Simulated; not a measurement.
# Timings for C4H10N2: HF and r²SCAN

C4H10N2 (SMILES CCC=NNC) has 16 atoms, and is taken here as neutral and with spin multiplicity 1. A run at the r²SCAN-D4/def2-SVP level (134 basis functions) took 1.5 s, on 4 threads of an Arm Neoverse V1. Every run below took under ten seconds.

Neighbour distances include: N–N 1.34 Å, C–N 1.27 to 1.44 Å, C–C 1.51 to 1.53 Å, N–H 1.02 Å. Single points, run with an electronic-structure code. Hardware for each run: 4 threads of an Arm Neoverse V1.

| Method | Basis | Energy (hartree) | Wall time | Notes |
| --- | --- | --- | --- | --- |
| r²SCAN-D4 | def2-SVP (134 functions) | −267.53916 | 1.5 s | no search from other starts |
| HF | STO-3G (40 functions) | −262.86655 | 0.14 s |  |

No ratio is drawn from the two times, since the runs differ in settings.

The r²SCAN-D4/def2-SVP run was launched with `dft run input.yaml --threads 4 --pin off --max-ram 7830MiB --events-out events.jsonl --progress --plain --runs-dir runs`.

Times are wall-clock times, each measured once on a shared host, where other jobs can slow it. The program was a development build of December 2026, and later builds may differ in speed. Unless noted, its times include a search for a lower state from other starts. Results belong to these settings; their convergence is not shown here.
